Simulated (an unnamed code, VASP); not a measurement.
Timings for Hg: PBE, HSE06 and more

The system is a crystal of composition Hg. A run at the HSE06 level (1 atom, 8×8×8 k mesh) finished in 46 min in VASP, with 1 MPI rank on an Intel Xeon Platinum 8375C (Ice Lake).

Cell: 1 atom, space group Im-3m, edges of 3.301 Å, angles of 109.5°, 27.70 Å³ per atom. Single points, run with VASP 6.6.1. Settings: no spin polarisation.

Method  Basis             k mesh    Gap (eV)  Pressure (GPa)  Wall time  Hardware
PBE     PAW (Hg), 520 eV  15×15×15  none      1.0             33 s       1 MPI rank, AMD EPYC 7R13 (Zen 3)
r²SCAN  PAW (Hg), 550 eV  13×13×13  none      −0.5            1.8 min    1 MPI rank, Intel Xeon 6975P-C (Granite Rapids)
HSE06   PAW (Hg), 400 eV  8×8×8     none      0.1             46 min     1 MPI rank, Intel Xeon Platinum 8375C (Ice Lake)

No ratio to PBE is drawn for r²SCAN or HSE06, since the runs differ in hardware and settings. The times of r²SCAN and HSE06 include a first step with PBE, which took 20 s and 3.5 s.

Starting cell: 4 atoms, space group P6_3/mmc, edges of 3.195, 3.195 and 10.436 Å, angles of 90°, 90° and 120°, 23.07 Å³ per atom. Relaxations of cell and atoms, run with the unnamed code. Settings: an 11×11×3 k mesh; no spin polarisation.

Method  Basis                      Relaxed volume (Å³/atom)  Gap (eV)
BLYP    PAW (another set), 420 eV  154.57                    4.83
r²SCAN  PAW (another set), 500 eV  27.51                     none

Each step of the HSE06 run was launched with:
    mpirun -np 1 vasp_std > vasp.out

Each time is the wall time of a single run on a shared host, where other jobs can slow it. The unnamed code was a development build of December 2026. Gaps are read on the k mesh, which can miss the band edges. Results belong to these settings; their convergence is not shown here.
